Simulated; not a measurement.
# Timings for C2H18Ge2OSi7Zn: PBE, CCSD(T) and more

C2H18Ge2OSi7Zn has 31 atoms, and is taken here as neutral and with spin multiplicity 1. A run at the CCSD(T)/def2-SVP level (288 basis functions) needed 18 s, on one NVIDIA H100 GPU and 11 threads of an AMD EPYC 7R13 (Zen 3). Every run below took under a minute.

Neighbour distances include: Ge–Ge 2.48 Å, Ge–Si 2.39 to 2.40 Å, Ge–O 1.76 Å, Zn–O 1.79 Å. Single points, run with an electronic-structure code. Hardware for each run: one NVIDIA H100 GPU and 11 threads of an AMD EPYC 7R13 (Zen 3).

| Method | Basis | Energy (hartree) | Dipole (D) | Wall time | Notes |
| --- | --- | --- | --- | --- | --- |
| LDA | def2-TZVPP | −8103.73243 | 1.91 | 6.3 s | also forces |
| PBE-D4 | def2-TZVPP | −8120.29373 | 1.96 | 5.4 s | also forces |
| B97M-V | def2-TZVPP | −8120.72751 | 2.07 | 7.7 s | also forces |
| r²SCAN-D4 | def2-TZVPP | −8122.10578 | 1.86 | 6.8 s | also forces |
| B3LYP-D4 | def2-TZVPP | −8122.74171 | 1.81 | 6.8 s | also forces |
| PBE0-D4 | def2-TZVPP | −8120.63334 | 1.81 | 9.1 s | also forces |
| ωB97M-V | def2-TZVPP | −8121.80877 | 1.64 | 10 s | also forces |
| B2PLYP | def2-TZVPP | −8120.37205 | – | 9.2 s |  |
| MP2 | def2-TZVPP | −8114.83806 | – | 10 s |  |
| CCSD(T) | def2-SVP (288 functions) | −8112.82321 | – | 18 s |  |

No ratio to PBE-D4/def2-TZVPP is drawn for the higher levels, because of different settings or a GPU on a shared host.

Each time is the wall time of a single run on a host shared with other jobs, which makes it rough. Other jobs may have used the GPU too. The times of the program are those of a development build of December 2026. Unless noted, its times include a search for a lower state from other starts. Results belong to these settings; their convergence is not shown here.
